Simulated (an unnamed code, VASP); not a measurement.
# The cost of calculations on Y4Cd4N4O4

The system is an interface cell of composition Y4Cd4N4O4. A run at the HSE06 level (16 atoms, 6×6×1 k mesh) finished in 69 s in the unnamed code, on 4 threads of an Intel Xeon Platinum 8488C (Sapphire Rapids).

Cell: 16 atoms, edges of 3.469, 3.469 and 19.095 Å, angles of 90°. Single points with fields on a grid, run with the unnamed code. Settings: no spin polarisation. Each one ran with 4 threads of an Intel Xeon Platinum 8488C (Sapphire Rapids).

| Method | Basis | k mesh | Gap (eV) | Largest force (eV/Å) | Wall time | Notes |
| --- | --- | --- | --- | --- | --- | --- |
| r²SCAN | PAW (an earlier set), 500 eV | 8×8×2 | none | 0.149 | 25 s | also forces |
| HSE06 | PAW (an earlier set), 420 eV | 6×6×1 | 0.37 | – | 69 s |  |

No cost ratio is given, since the runs differ in settings.

The cell is the same as above. Single points with forces and stress, computed with VASP 6.6.1. Settings: an 8×8×2 k mesh; no spin polarisation.

| Method | Basis | Gap (eV) | Largest force (eV/Å) |
| --- | --- | --- | --- |
| PBE | PAW (Cd, N, O, Y_sv), 520 eV | none | 0.049 |
| r²SCAN | PAW (Cd, N, O, Y_sv), 580 eV | none | 0.122 |

The HSE06 run was launched with `dft run input.yaml --threads 4 --pin off --max-ram 11264MiB --backend cpu --events-out ev --progress --plain --runs-dir out`.

Times are wall-clock times, each measured once on a shared host, where other jobs can slow it. The unnamed code was a development build of December 2026, and later builds may differ in speed. Gaps lie between the cell's highest filled and lowest empty level on the k mesh. Results belong to these settings; their convergence is not shown here.
